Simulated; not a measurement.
# What PBE and BHLYP cost for CH6AlN

CH6AlN has 9 atoms, and is taken here as neutral and with spin multiplicity 1. A geometry optimisation at the BHLYP-D4/def2-mTZVP level (78 basis functions) needed 17 s, on 2 threads of an Arm Neoverse N1.

Neighbour distances at the start: Al–N 1.80 Å, N–H 1.01 Å, C–H 1.08 to 1.10 Å. No bond of normal length joins AlNH2 and CH4, which come within 2.51 Å. Geometry optimisation, run with an electronic-structure code. Settings: def2-mTZVP (78 functions). BHLYP-D4 took 17 s on 2 threads of an Arm Neoverse N1. Result: energy −338.88202 hartree, dipole 1.36 D.

Neighbour distances at the start: Al–N 1.83 Å, N–H 1.02 to 1.03 Å, C–H 1.10 to 1.11 Å. No bond of normal length joins AlNH2 and CH4, which come within 2.41 Å. Geometry optimisation, run with an electronic-structure code. Settings: 6-31G* (61 functions). PBE-D4 took 38 s on 1 thread of an Arm Neoverse V1. Result: energy −338.61579 hartree, dipole 1.91 D.

The BHLYP-D4/def2-mTZVP run was launched with `dft run input.yaml --threads 2 --pin off --max-ram 3072MiB --backend cpu --events-out ev --progress --plain --runs-dir out`.

Times are wall-clock times, each measured once on a host shared with other jobs, which makes it rough. The program was a development build of December 2026, and later builds may differ in speed. Unless noted, its times include a search for a lower state from other starts. The results hold for the settings shown, and need not be converged.
